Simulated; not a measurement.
# OsPt3: results and run times by method

OsPt3 has 4 atoms, and is taken here with a charge of −1 and with spin multiplicity 2. A run at the PBE0-D4/def2-TZVPD level (172 basis functions) finished in 24 s, on 4 threads of an Arm Neoverse V1, building on an earlier run. Every run below took under five minutes.

Neighbour distances: Os–Pt 2.27 Å. Single points, run with an electronic-structure code. Settings: def2-TZVPD (172 functions); unrestricted; no search from other starts; core potential; started from an earlier run. Each one ran with 4 threads of an Arm Neoverse V1.

| Method | Energy (hartree) | Wall time |
| --- | --- | --- |
| PBE-D4 | −449.05658 | 42 s |
| r²SCAN-D4 | −449.03797 | 64 s |
| PBE0-D4 | −448.75680 | 24 s |

No ratio to PBE-D4 is drawn for r²SCAN-D4 or PBE0-D4, because of a start from an earlier run. ⟨S²⟩ of the unrestricted determinant reaches 1.61, against 0.75 for a pure spin state.

The PBE0-D4 run was launched with `dft run in.yaml --threads 4 --pin off --events-out ev --progress --plain --max-ram 3916MiB`.

Each time is the wall time of a single run on a shared host, where other jobs can slow it. The program was a development build of December 2026, and later builds may differ in speed. Results belong to these settings; their convergence is not shown here.
